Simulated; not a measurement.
What PBE and CCSD(T) cost for C2H2OTe

C2H2OTe has 6 atoms, and is taken here as neutral and with spin multiplicity 1. A run at the CCSD(T)/def2-TZVPP level (171 basis functions) took 67 s, on 2 threads of an Intel Xeon Platinum 8259CL (Cascade Lake).

Neighbour distances: Te–O 2.23 Å, C–O 1.18 Å, C–C 1.29 Å, C–H 1.08 Å. Single points, computed with an electronic-structure code. Settings: def2-TZVPP (171 functions); core potential. Each one ran with 2 threads of an Intel Xeon Platinum 8259CL (Cascade Lake).

Method     Energy (hartree)  Correlation energy (hartree)  HOMO–LUMO gap (eV)  Wall time  Notes
PBE-D4     −420.45175        –                             –                   2.8 s
r²SCAN-D4  −420.64729        –                             –                   3.2 s
B3LYP-D4   −420.72994        –                             –                   2.6 s
PBE0-D4    −420.46356        –                             2.69                2.6 s
ωB97M-V    −420.55053        –                             –                   8.5 s
CCSD(T)    −419.74336        −1.00283                      –                   67 s       7 frozen orbitals

On like hardware and at like settings, r²SCAN-D4 took about 1.1 times as long as PBE-D4, ωB97M-V about 3.1 times and CCSD(T) about 24 times.

The CCSD(T) run was launched with:
    dft run in.yaml --threads 2 --pin off --events-out ev --progress --plain --max-ram 4352MiB

Times are wall-clock times, each measured once on a shared host, where other jobs can slow it. The program was a development build of December 2026, and later builds may differ in speed. Unless noted, its times include a search for a lower state from other starts. Results belong to these settings; their convergence is not shown here.
